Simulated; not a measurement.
# What PBE and CCSD(T) cost for TaSiN5H12

TaSiN5H12 has 19 atoms, and is taken here as neutral and with spin multiplicity 1. A run at the CCSD(T)/def2-TZVPP level took 17 s, on one NVIDIA H100 GPU and 4 threads of an AMD EPYC 7R13 (Zen 3).

Neighbour distances include: Ta–Si 3.37 Å, Ta–N 1.98 to 2.04 Å, Si–N 1.74 Å, Si–H 1.50 Å. Single points, computed with an electronic-structure code. Settings: def2-TZVPP; core potential. Each one ran with one NVIDIA H100 GPU and 4 threads of an AMD EPYC 7R13 (Zen 3).

| Method | Energy (hartree) | Dipole (D) | Wall time | Notes |
| --- | --- | --- | --- | --- |
| PBE-D4 | −627.38216 | 2.50 | 2.4 s | also forces |
| r²SCAN-D4 | −627.68518 | 2.49 | 2.7 s | also forces |
| B3LYP-D4 | −627.90344 | 2.40 | 2.6 s | also forces |
| PBE0-D4 | −627.37597 | 2.44 | 2.8 s | also forces |
| ωB97M-V | −627.59508 | 2.44 | 4.0 s | also forces |
| B2PLYP | −627.36443 | – | 3.4 s |  |
| MP2 | −626.48160 | – | 1.7 s |  |
| CCSD(T) | −626.58429 | – | 17 s |  |

No ratio to PBE-D4 is drawn for the higher levels, because of different settings or a GPU on a shared host. A busy host probably lengthened the run of CCSD(T).

Each time is the wall time of a single run on a shared host, where other jobs can slow it. Other jobs may have used the GPU too. The times of the program are those of a development build of December 2026. Unless noted, its times include a search for a lower state from other starts. Results belong to these settings; their convergence is not shown here.
